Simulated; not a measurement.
# What PBE and PBE0 cost for C38H76O19

C38H76O19 has 133 atoms, and is taken here with a charge of +1 and with spin multiplicity 2. A run at the PBE0-D4/def2-TZVP level (2223 basis functions) finished in 52 s, on one NVIDIA H100 GPU and 11 threads of an AMD EPYC 7R13 (Zen 3).

Neighbour distances: C–O 1.40 to 1.41 Å, C–C 1.51 to 1.53 Å, C–H 1.10 to 1.11 Å. Single points, run with an electronic-structure code. Settings: def2-TZVP (2223 functions); unrestricted; no search from other starts; density fitting. Each run used one NVIDIA H100 GPU and 11 threads of an AMD EPYC 7R13 (Zen 3).

| Method | Energy (hartree) | Wall time | Notes |
| --- | --- | --- | --- |
| BLYP-D4 | −2922.83305 | 23 s | started from an earlier run |
| PBE-D4 | −2920.23391 | 22 s | started from an earlier run |
| PBE0-D4 | −2920.39167 | 52 s |  |

No ratio to PBE-D4 is drawn for PBE0-D4, since the runs differ in settings.

The PBE0-D4 run was launched with `dft run in.yaml --threads 11 --pin off --events-out ev --progress --plain --max-ram 120832MiB --backend cuda --devices 0, --max-vram 75GiB`.

Times are wall-clock times, each measured once on a shared host, where other jobs can slow it. The times of the program are those of a development build of December 2026. Results belong to these settings; their convergence is not shown here.
